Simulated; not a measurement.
# W6S15: results and run times by method

W6S15 has 21 atoms, and is taken here with a charge of −1 and with spin multiplicity 2. A run at the PBE0-D4/def2-TZVP level (795 basis functions) took 19 s, on one NVIDIA H100 GPU and 2 threads of an AMD EPYC 7R13 (Zen 3).

Neighbour distances: W–W 2.93 to 3.05 Å, W–S 2.15 to 3.19 Å, S–S 2.58 Å. Single points, run with an electronic-structure code. Settings: def2-TZVP (795 functions); unrestricted; no search from other starts; density fitting; core potential. Hardware for each run: one NVIDIA H100 GPU and 2 threads of an AMD EPYC 7R13 (Zen 3).
- BLYP-D4 (started from an earlier run): 13 s; energy −6376.99307 hartree
- PBE-D4 (started from an earlier run): 9.0 s; energy −6374.81412 hartree
- r²SCAN-D4 (started from an earlier run): 17 s; energy −6376.79907 hartree
- PBE0-D4: 19 s; energy −6374.84164 hartree
- r²SCAN0-D4 (started from an earlier run): 27 s; energy −6376.27489 hartree
- r²SCANh-D4 (started from an earlier run): 24 s; energy −6376.58645 hartree

No ratio to PBE-D4 is drawn for the higher levels, because of different settings or a start from an earlier run.

The PBE0-D4 run was launched with `dft run in.yaml --threads 2 --pin off --events-out ev --progress --plain --max-ram 22528MiB --backend cuda --devices 0, --max-vram 18GiB`.

Times are wall-clock times, each measured once on a host shared with other jobs, which makes it rough. Other jobs may have used the GPU too. The times of the program are those of a development build of December 2026. The results hold for the settings shown, and need not be converged.
